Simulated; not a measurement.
AlN2H2F at 3 levels of theory: results, times and hardware

AlN2H2F (SMILES N#[N+][AlH2-][F]) has 6 atoms, and is taken here as neutral and with spin multiplicity 1. A run at the CCSD(T)/def2-TZVPP level (163 basis functions) needed 93 s, on 1 thread of an AMD EPYC (Zen 3). Every run below took under five minutes.

Neighbour distances: Al–F 1.68 Å, Al–N 2.31 Å, N–N 1.10 Å, Al–H 1.58 Å. Single points, run with an electronic-structure code. Each one ran with 1 thread of an AMD EPYC (Zen 3).

Method   Basis                       Energy (hartree)  Correlation energy (hartree)  HOMO–LUMO gap (eV)  Dipole (D)  Wall time  Notes
PBE0     def2-TZVPD (175 functions)  −452.82200        –                             6.32                2.39        12 s       also forces
CCSD(T)  def2-TZVPP (163 functions)  −452.38362        −0.75687                      –                   –           93 s       8 frozen orbitals

No cost ratio is given, since the runs differ in settings.

Another geometry was used too. Neighbour distances: Al–F 1.64 Å, Al–N 1.96 Å, N–N 1.10 Å, Al–H 1.55 Å. Single point, run with an electronic-structure code. Settings: def2-SVP (70 functions); no search from other starts. r²SCAN-D4 took 3.3 s on 1 thread of an AMD EPYC (Zen 3). Result: energy −452.67374 hartree, HOMO–LUMO gap 3.66 eV.

The CCSD(T)/def2-TZVPP run was launched with:
    dft run input.yaml --threads 1 --pin off --max-ram 2610MiB --events-out events.jsonl --progress --plain --runs-dir runs

Each time is the wall time of a single run on a host shared with other jobs, which makes it rough. The times of the program are those of a development build of December 2026. Unless noted, its times include a search for a lower state from other starts. The results hold for the settings shown, and need not be converged.
